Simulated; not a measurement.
# How long does CCSDT(Q) take for GePH3?

GePH3 has 5 atoms, and is taken here with a charge of +1 and with spin multiplicity 4, which need not be its ground state. A run at the CCSDT(Q)/cc-pVTZ level (119 basis functions) needed 43 s, on one NVIDIA H100 GPU and 2 threads of an AMD EPYC 7R13 (Zen 3). Every run below took under a minute.

Neighbour distances: Ge–P 2.31 Å, Ge–H 1.54 Å. Single points, run with an electronic-structure code. Settings: cc-pVTZ (119 functions); unrestricted.

| Method | Energy (hartree) | Correlation energy (hartree) | Wall time | Hardware | Notes |
| --- | --- | --- | --- | --- | --- |
| LDA | −2415.31545 | – | 11 s | 1 × NVIDIA H100 + 2 threads, AMD EPYC 7R13 (Zen 3) |  |
| PBE | −2419.29890 | – | 18 s | 1 × NVIDIA H100 + 2 threads, AMD EPYC 7R13 (Zen 3) |  |
| r²SCAN | −2419.74405 | – | 16 s | 1 × NVIDIA H100 + 2 threads, AMD EPYC 7R13 (Zen 3) |  |
| HF | −2417.54804 | – | 2.8 s | 1 thread, AMD EPYC 7R13 (Zen 3) |  |
| B3LYP | −2419.84586 | – | 9.0 s | 1 × NVIDIA H100 + 2 threads, AMD EPYC 7R13 (Zen 3) |  |
| PBE0 | −2419.38671 | – | 10 s | 1 × NVIDIA H100 + 2 threads, AMD EPYC 7R13 (Zen 3) |  |
| ωB97M-V | −2419.62917 | – | 11 s | 1 × NVIDIA H100 + 2 threads, AMD EPYC 7R13 (Zen 3) |  |
| B2PLYP | −2419.24011 | – | 10 s | 1 × NVIDIA H100 + 2 threads, AMD EPYC 7R13 (Zen 3) | 19 frozen orbitals |
| RPA@PBE | −2417.92869 | −0.42211 | 10 s | 1 × NVIDIA H100 + 2 threads, AMD EPYC 7R13 (Zen 3) | 19 frozen orbitals |
| CCSD(T) | −2417.79071 | −0.24264 | 17 s | 1 × NVIDIA H100 + 2 threads, AMD EPYC 7R13 (Zen 3) | 19 frozen orbitals |
| CCSDT(Q) | −2417.79256 | −0.24449 | 43 s | 1 × NVIDIA H100 + 2 threads, AMD EPYC 7R13 (Zen 3) | 19 frozen orbitals |

No ratio to PBE is drawn for the higher levels, because of searches for a lower state. CCSDT(Q) lies 1.85 millihartree below CCSD(T). A busy host probably lengthened several of these runs.

The CCSDT(Q) run was launched with `dft run in.yaml --threads 2 --pin off --events-out ev --progress --plain --max-ram 24576MiB --backend cuda --devices 0, --max-vram 18GiB`.

Each time is the wall time of a single run on a shared host, where other jobs can slow it. Other jobs may have used the GPU too. The program was a development build of December 2026, and later builds may differ in speed. Unless noted, its times include a search for a lower state from other starts. The results hold for the settings shown, and need not be converged.
